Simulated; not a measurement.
# What r²SCAN and CCSD(T) cost for C2H5F3Si

C2H5F3Si (SMILES FCC(F)[SiH2]F) has 11 atoms, and is taken here as neutral and with spin multiplicity 1. A run at the CCSD(T)/def2-SVP level (113 basis functions) took 16 s, on 2 threads of an AMD EPYC 7R43 (Zen 3). Every run below took under a minute.

Neighbour distances include: Si–F 1.63 Å, Si–C 1.91 Å, C–F 1.39 to 1.40 Å, C–C 1.51 Å. Single points, run with an electronic-structure code. Hardware for each run: 2 threads of an AMD EPYC 7R43 (Zen 3).
- MP2 (def2-TZVPP, 267 functions; 10 frozen orbitals): 7.8 s; energy −667.32458 hartree, correlation energy −1.20436 hartree
- CCSD(T) (def2-SVP, 113 functions; 10 frozen orbitals): 16 s; energy −666.53170 hartree, correlation energy −0.98814 hartree

No cost ratio is given, since the runs differ in settings.

Another geometry was used too. Neighbour distances include: Si–F 1.61 Å, Si–C 1.93 Å, C–F 1.38 to 1.39 Å, C–C 1.52 Å. Single point, computed with an electronic-structure code. Settings: def2-SVP (113 functions); no search from other starts. r²SCAN-D4 took 1.8 s on 2 threads of an AMD EPYC 7R43 (Zen 3). Result: energy −667.68829 hartree.

The CCSD(T)/def2-SVP run was launched with `dft run input.yaml --threads 2 --pin off --max-ram 4350MiB --events-out events.jsonl --progress --plain --runs-dir runs`.

Each time is the wall time of a single run on a shared host, where other jobs can slow it. The program was a development build of December 2026, and later builds may differ in speed. Unless noted, its times include a search for a lower state from other starts. The results hold for the settings shown, and need not be converged.
